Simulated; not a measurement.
# The cost of calculations on GaNHSeCl

GaNHSeCl (SMILES [Cl][Ga]1[NH][Se]1) has 5 atoms, and is taken here as neutral and with spin multiplicity 3, which need not be its ground state. A run at the PBE0/def2-TZVPD level (203 basis functions) finished in 19 s, on 1 thread of an AMD EPYC 9R45 (Zen 5). Every run below took under a minute.

Neighbour distances include: Ga–Se 2.28 Å, Ga–Cl 2.12 Å, N–Se 2.12 Å, Ga–N 1.87 Å. Single point, run with an electronic-structure code. Settings: def2-TZVPD (203 functions); unrestricted. PBE0 took 19 s on 1 thread of an AMD EPYC 9R45 (Zen 5). Result: energy −4841.21165 hartree.

Another geometry was used too. Neighbour distances include: Ga–Se 2.31 Å, Ga–Cl 2.08 Å, N–Se 2.15 Å, Ga–N 1.86 Å. Single point, computed with an electronic-structure code. Settings: def2-SVP (101 functions); unrestricted; no search from other starts. r²SCAN-D4 took 2.5 s on 1 thread of an AMD EPYC 9R45 (Zen 5). Result: energy −4841.13348 hartree.

The PBE0/def2-TZVPD run was launched with `dft run input.yaml --threads 1 --pin off --max-ram 2610MiB --events-out events.jsonl --progress --plain --runs-dir runs`.

Each time is the wall time of a single run on a host shared with other jobs, which makes it rough. The program was a development build of December 2026, and later builds may differ in speed. Unless noted, its times include a search for a lower state from other starts. The results hold for the settings shown, and need not be converged.
